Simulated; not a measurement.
# The cost of calculations on Zn4Br8

Zn4Br8 has 12 atoms, and is taken here with a charge of −1 and with spin multiplicity 2. A run at the RPA@PBE/def2-SVP level (380 basis functions) needed 13 s, on one NVIDIA H100 GPU and 2 threads of an AMD EPYC 7R13 (Zen 3), building on an earlier run. Every run below took under a minute.

Neighbour distances: Zn–Br 2.31 to 2.63 Å. Single points, run with an electronic-structure code. Settings: unrestricted; no search from other starts; started from an earlier run. Each one ran with one NVIDIA H100 GPU and 2 threads of an AMD EPYC 7R13 (Zen 3).

| Method | Basis | Energy (hartree) | Correlation energy (hartree) | Wall time | Notes |
| --- | --- | --- | --- | --- | --- |
| PBE-D4 | def2-SVP (380 functions) | −27703.77976 | – | 10 s |  |
| r²SCAN-D4 | def2-TZVP (576 functions) | −27711.34152 | – | 14 s | density fitting |
| B3LYP-D4 | def2-TZVP (576 functions) | −27711.94549 | – | 18 s | density fitting |
| PBE0-D4 | def2-SVP (380 functions) | −27704.62753 | – | 11 s |  |
| MP2 | def2-SVP (380 functions) | −27690.76551 | −3.02464 | 11 s | 108 frozen orbitals |
| RPA@PBE | def2-SVP (380 functions) | −27691.62874 | −4.06568 | 13 s | 108 frozen orbitals |

No ratio to PBE-D4/def2-SVP is drawn for the higher levels, because of different settings or a start from an earlier run.

The RPA@PBE/def2-SVP run was launched with `dft run in.yaml --threads 2 --pin off --events-out ev --progress --plain --max-ram 32768MiB --backend cuda --devices 0, --max-vram 18GiB`.

Each time is the wall time of a single run on a host shared with other jobs, which makes it rough. Other jobs may have used the GPU too. The times of the program are those of a development build of December 2026. The results hold for the settings shown, and need not be converged.
